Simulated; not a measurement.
# How long does CCSD(T) take for CH4AlClSi?

CH4AlClSi has 8 atoms, and is taken here as neutral and with spin multiplicity 1. A run at the CCSD(T)/def2-TZVPP level (213 basis functions) took 60 s, on 2 threads of an Arm Neoverse V2. Every run below took under five minutes.

Neighbour distances include: Al–Cl 2.39 Å, Al–Si 2.34 Å, C–Cl 1.87 Å, Si–C 1.91 Å. Single points, run with an electronic-structure code. Hardware for each run: 2 threads of an Arm Neoverse V2.

| Method | Basis | Energy (hartree) | Correlation energy (hartree) | HOMO–LUMO gap (eV) | Dipole (D) | Wall time | Notes |
| --- | --- | --- | --- | --- | --- | --- | --- |
| LDA | def2-TZVPP (213 functions) | −1028.54467 | – | 3.31 | – | 1.5 s |  |
| BLYP-D4 | def2-TZVPP (213 functions) | −1032.60860 | – | 3.42 | – | 2.5 s |  |
| B97M-V | def2-TZVPP (213 functions) | −1032.37513 | – | 3.83 | – | 11 s |  |
| r²SCAN-D4 | def2-TZVPP (213 functions) | −1032.51488 | – | 3.85 | 0.56 | 6.5 s | also forces |
| HSE06-D4 | def2-TZVPP (213 functions) | −1032.16797 | – | 4.53 | – | 4.0 s |  |
| PBE0-D4 | def2-TZVPP (213 functions) | −1032.19106 | – | 5.30 | – | 3.9 s |  |
| r²SCANh-D4 | def2-TZVPP (213 functions) | −1032.50771 | – | 4.55 | – | 6.5 s |  |
| B2PLYP | def2-TZVPP (213 functions) | −1032.21046 | – | – | – | 6.5 s | 16 frozen orbitals |
| MP2 | def2-QZVPP (387 functions) | −1031.15395 | −0.60173 | – | – | 20 s | 16 frozen orbitals |
| RPA@PBE | def2-TZVPP (213 functions) | −1031.44789 | −0.98164 | – | – | 5.5 s | 16 frozen orbitals |
| CCSD(T) | def2-TZVPP (213 functions) | −1031.15597 | −0.63402 | – | – | 60 s | 16 frozen orbitals |

On like hardware and at like settings, B2PLYP/def2-TZVPP took about 4.3 times as long as LDA/def2-TZVPP, RPA@PBE/def2-TZVPP about 3.7 times and CCSD(T)/def2-TZVPP about 40 times. No ratio to LDA/def2-TZVPP is drawn for r²SCAN-D4/def2-TZVPP or MP2/def2-QZVPP, since the runs differ in settings.

The CCSD(T)/def2-TZVPP run was launched with `dft run in.yaml --threads 2 --pin off --events-out ev --progress --plain --max-ram 4352MiB`.

Times are wall-clock times, each measured once on a host shared with other jobs, which makes it rough. The program was a development build of December 2026, and later builds may differ in speed. Unless noted, its times include a search for a lower state from other starts. Results belong to these settings; their convergence is not shown here.
